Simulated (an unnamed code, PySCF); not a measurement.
# C3H5FSSi: results and run times by method

C3H5FSSi (SMILES F[SiH]1CC=CS1) has 11 atoms, and is taken here as neutral and with spin multiplicity 1. A run at the CCSD(T)/def2-SVP level (117 basis functions) finished in 15 s in the unnamed code, on 2 threads of an Intel Xeon at 2.7 GHz.

Neighbour distances include: Si–S 2.16 Å, Si–F 1.64 Å, C–S 1.79 Å, Si–C 1.89 Å. Single points, computed with the unnamed code. Each run used 2 threads of an Intel Xeon at 2.7 GHz.
- MP2 (def2-TZVPP, 278 functions; 14 frozen orbitals): 13 s; energy −903.63438 hartree, correlation energy −1.02533 hartree
- CCSD(T) (def2-SVP, 117 functions; 14 frozen orbitals): 15 s; energy −902.99015 hartree, correlation energy −0.88478 hartree

No ratio is drawn from the two times, since the runs differ in settings.

Another geometry was used too. Neighbour distances include: Si–S 2.14 Å, Si–F 1.61 Å, C–S 1.76 Å, Si–C 1.90 Å. NMR calculation with field gradients, computed with PySCF 2.14.0 (with in-house routines). Settings: pcSseg-1 (141 functions); density fitting; PBE0. Result: mean C shielding 90.8 ppm, mean H shielding 27.24 ppm, HOMO–LUMO gap 6.58 eV.

Neighbour distances include: Si–S 2.14 Å, Si–F 1.61 Å, C–S 1.76 Å, Si–C 1.90 Å. Single point, run with the unnamed code. Settings: def2-SVP (117 functions); no search from other starts. r²SCAN-D4 took 2.6 s on 2 threads of an Intel Xeon at 2.7 GHz. Result: energy −904.38586 hartree.

The CCSD(T)/def2-SVP run was launched with `dft run input.yaml --threads 2 --pin off --max-ram 4350MiB --events-out events.jsonl --progress --plain --runs-dir runs`.

Each time is the wall time of a single run on a host shared with other jobs, which makes it rough. The unnamed code was a development build of December 2026, and later builds may differ in speed. Unless noted, its times include a search for a lower state from other starts. Results belong to these settings; their convergence is not shown here.
